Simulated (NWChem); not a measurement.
The cost of calculations on B2NH5Cl

B2NH5Cl (SMILES [BH3-]B(N)Cl) has 9 atoms, and is taken here with a charge of −1 and with spin multiplicity 1. A run at the B3LYP/6-31G* level (74 basis functions) finished in 33 s in NWChem, on 1 thread of an Intel Xeon Platinum 8559C (Emerald Rapids).

Neighbour distances include: B–Cl 1.81 Å, B–N 1.40 Å, B–B 1.69 Å, N–H 1.01 Å. Single points with forces, computed with NWChem 7.3.0. Each run used 1 thread of an Intel Xeon Platinum 8559C (Emerald Rapids).

Method  Basis                  Energy (hartree)  HOMO–LUMO gap (eV)  Wall time  Notes
HF      3-21G (50 functions)   −563.50381        14.86               2.4 s
B3LYP   6-31G* (74 functions)  −567.75562        7.29                33 s       Cartesian functions

No cost ratio is given, since the runs differ in settings.

The B3LYP/6-31G* run was launched with:
    nwchem sp.nw > sp.out

Each time is the wall time of a single run on a shared host, where other jobs can slow it. The results hold for the settings shown, and need not be converged.
